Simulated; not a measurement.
Timings for CH6BFGe: HF and r²SCAN

CH6BFGe has 10 atoms, and is taken here as neutral and with spin multiplicity 1. A run at the r²SCAN-D4/def2-SVP level (104 basis functions) finished in 5.2 s, on 2 threads of an Intel Xeon at 2.5 GHz (Skylake/Cascade Lake). Every run below took under ten seconds.

Neighbour distances include: Ge–F 1.83 Å, Ge–C 2.08 Å, B–C 1.53 Å, C–H 1.10 Å. No bond of normal length joins CH4BFGe, H and H, which come within 0.80 Å. Single points, computed with an electronic-structure code. Hardware for each run: 2 threads of an Intel Xeon at 2.5 GHz (Skylake/Cascade Lake).

Method     Basis                     Energy (hartree)  Wall time  Notes
r²SCAN-D4  def2-SVP (104 functions)  −2242.88946       5.2 s      no search from other starts
HF         STO-3G (39 functions)     −2214.96264       1.3 s

No ratio is drawn from the two times, since the runs differ in settings.

The r²SCAN-D4/def2-SVP run was launched with:
    dft run input.yaml --threads 2 --pin off --max-ram 4350MiB --events-out events.jsonl --progress --plain --runs-dir runs

Times are wall-clock times, each measured once on a shared host, where other jobs can slow it. The program was a development build of December 2026, and later builds may differ in speed. Unless noted, its times include a search for a lower state from other starts. The results hold for the settings shown, and need not be converged.
